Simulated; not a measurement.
# Timings for NaCd31Te32: PBEsol and r²SCAN

The system is a supercell of composition NaCd31Te32 with a charge of −2 per cell. A run at the r²SCAN level (64 atoms, 1×1×1 shifted k mesh) finished in 13 s, on one NVIDIA GB200 GPU and 8 threads of an Arm Neoverse V2. Every run below took under a minute.

Cell: 64 atoms, edges of 12.979 Å, angles of 90°, 34.16 Å³ per atom. Single point with forces, populations and analysis of states, run with an electronic-structure code. Settings: plane waves to 500 eV with PAW; a 1×1×1 shifted k mesh; spin-polarised; symmetry off. r²SCAN took 13 s on one NVIDIA GB200 GPU and 8 threads of an Arm Neoverse V2. Result: gap 0.03 eV, largest force 0.102 eV/Å, net moment 0.68 μB.

Starting cell: 64 atoms, edges of 12.979 Å, angles of 90°, 34.16 Å³ per atom. Its atoms' positions may differ from those above. Relaxation of the atoms, computed with an electronic-structure code. Further output: populations. Settings: plane waves to 420 eV with PAW; a 1×1×1 shifted k mesh; spin-polarised; symmetry off. PBEsol took 8.9 s on one NVIDIA GB200 GPU and 8 threads of an Arm Neoverse V2. Result: no gap.

The r²SCAN run was launched with `dft run in.yaml --threads 8 --pin off --max-ram 118750MiB --runs-dir r --events-out ev --progress --plain --backend cuda --devices 0, --max-vram 170GiB`.

Each time is the wall time of a single run on a host shared with other jobs, which makes it rough. Other jobs may have used the GPU too. The times of the program are those of a development build of December 2026. With spin, its times can include a search for a lower state. Gaps lie between the cell's highest filled and lowest empty level on the k mesh. The 1×1×1 mesh is coarse, and a denser one would cost more. Some runs may not have reached the lowest state. The results hold for the settings shown, and need not be converged.
